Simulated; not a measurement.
Timings for InAl2Sb2P: PBE and r²SCAN

The system is a crystal of composition InAl2Sb2P. A run at the r²SCAN level (6 atoms, 8×8×8 k mesh) finished in 2.5 min, on 1 thread of an Intel Xeon at 2.5 GHz (Skylake/Cascade Lake). Every run below took under five minutes.

Cell: 6 atoms, space group Imm2, edges of 7.465 Å, angles of 146.2°, 60.4° and 131.6°, 28.61 Å³ per atom. Single points, run with an electronic-structure code. Settings: an 8×8×8 k mesh; no spin polarisation. Hardware for each run: 1 thread of an Intel Xeon at 2.5 GHz (Skylake/Cascade Lake).

Method  Basis        Gap (eV)  Pressure (GPa)  Largest force (eV/Å)  Wall time  Notes
PBE     PAW, 420 eV  0.75      –               –                     1.7 min    started from an earlier run; also analysis of states
r²SCAN  PAW, 500 eV  1.19      −1.4            0.051                 2.5 min    also forces and stress

No cost ratio is given, since the runs differ in settings.

The r²SCAN run was launched with:
    dft run input.yaml --threads 1 --pin off --max-ram 2560MiB --backend cpu --events-out ev --progress --plain --runs-dir out

Each time is the wall time of a single run on a host shared with other jobs, which makes it rough. The times of the program are those of a development build of December 2026. Gaps are read on the k mesh, which can miss the band edges. The results hold for the settings shown, and need not be converged.
